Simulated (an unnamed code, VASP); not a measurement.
# C5P: results and run times by method

The system is a crystal of composition C5P. A run at the r²SCAN level (6 atoms, 12×12×8 k mesh) needed 48 s in the unnamed code, on 1 thread of an Arm Neoverse V1.

Starting cell: 6 atoms, space group P31m, edges of 4.600, 4.600 and 4.360 Å, angles of 90°, 90° and 120°, 13.32 Å³ per atom. Relaxation of cell and atoms, computed with VASP 6.6.1. Settings: plane waves to 600 eV with PAW (C, P); a 4×4×4 k mesh; no spin polarisation; PBE with 1 MPI rank on an AMD EPYC (Zen 5). Result: relaxed volume 12.28 Å³/atom, no gap.

Another cell: 6 atoms, space group P31m, edges of 4.530, 4.530 and 4.443 Å, angles of 90°, 90° and 120°, 13.16 Å³ per atom. Single point with forces and stress, computed with the unnamed code. Settings: plane waves to 500 eV with PAW; a 12×12×8 k mesh; no spin polarisation. r²SCAN took 48 s on 1 thread of an Arm Neoverse V1. Result: no gap, pressure −2.6 GPa, largest force 0.187 eV/Å.

The r²SCAN run was launched with `dft run input.yaml --threads 1 --pin off --max-ram 2560MiB --backend cpu --events-out ev --progress --plain --runs-dir out`.

Each time is the wall time of a single run on a host shared with other jobs, which makes it rough. The unnamed code was a development build of December 2026, and later builds may differ in speed. Results belong to these settings; their convergence is not shown here.
